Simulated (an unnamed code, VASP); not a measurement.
# CClF3 at 2 levels of theory: results, times and hardware

The system is a crystal of composition CClF3. A relaxation of cell and atoms at the r²SCAN+rVV10 level (10 atoms, 4×4×4 k mesh) took 3.7 min in the unnamed code, on 4 threads of an Arm Neoverse V1.

Starting cell: 10 atoms, space group R3m, edges of 6.700 Å, angles of 66.9°, 24.40 Å³ per atom. Relaxation of cell and atoms, run with the unnamed code. Settings: plane waves to 500 eV with PAW; a 4×4×4 k mesh; no spin polarisation. r²SCAN+rVV10 took 3.7 min on 4 threads of an Arm Neoverse V1. Result: relaxed volume 15.75 Å³/atom, gap 7.38 eV.

The cell is the same as at the start above. Single point with forces and stress, computed with VASP 6.6.1. Settings: plane waves to 600 eV with PAW (C, Cl, F); a 4×4×4 k mesh; no spin polarisation; PBEsol with 1 MPI rank on an AMD EPYC (Zen 5). Result: gap 6.81 eV, pressure 0.5 GPa, largest force 0.652 eV/Å.

The forces show that the atoms are well away from equilibrium.

The r²SCAN+rVV10 run was launched with `dft run input.yaml --threads 4 --pin off --max-ram 4608MiB --backend cpu --events-out ev --progress --plain --runs-dir out`.

Times are wall-clock times, each measured once on a host shared with other jobs, which makes it rough. The unnamed code was a development build of December 2026, and later builds may differ in speed. Gaps are read on the k mesh, which can miss the band edges. Results belong to these settings; their convergence is not shown here.
